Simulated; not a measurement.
# C2H2Br2S: results and run times by method

C2H2Br2S (SMILES S=CC(Br)Br) has 7 atoms, and is taken here as neutral and with spin multiplicity 1. A geometry optimisation at the PBE0-D4/def2-SVP level (120 basis functions) needed 2.5 min, on 1 thread of an Arm Neoverse N1. Every run below took under five minutes.

Neighbour distances at the start: C–Br 1.93 to 1.99 Å, C–S 1.62 Å, C–C 1.50 Å, C–H 1.11 Å. Geometry optimisations, computed with an electronic-structure code. Settings: def2-SVP (120 functions).
- PBE-D4: 16 s on 1 thread of an Arm Neoverse V1; energy −5622.04654 hartree, dipole 1.67 D
- PBE0-D4: 2.5 min on 1 thread of an Arm Neoverse N1; energy −5622.25715 hartree, dipole 1.76 D

No cost ratio is given, since the runs differ in hardware.

The PBE0-D4 run was launched with `dft run input.yaml --threads 1 --pin off --max-ram 2560MiB --backend cpu --events-out ev --progress --plain --runs-dir out`.

Each time is the wall time of a single run on a shared host, where other jobs can slow it. The times of the program are those of a development build of December 2026. Unless noted, its times include a search for a lower state from other starts. Results belong to these settings; their convergence is not shown here.
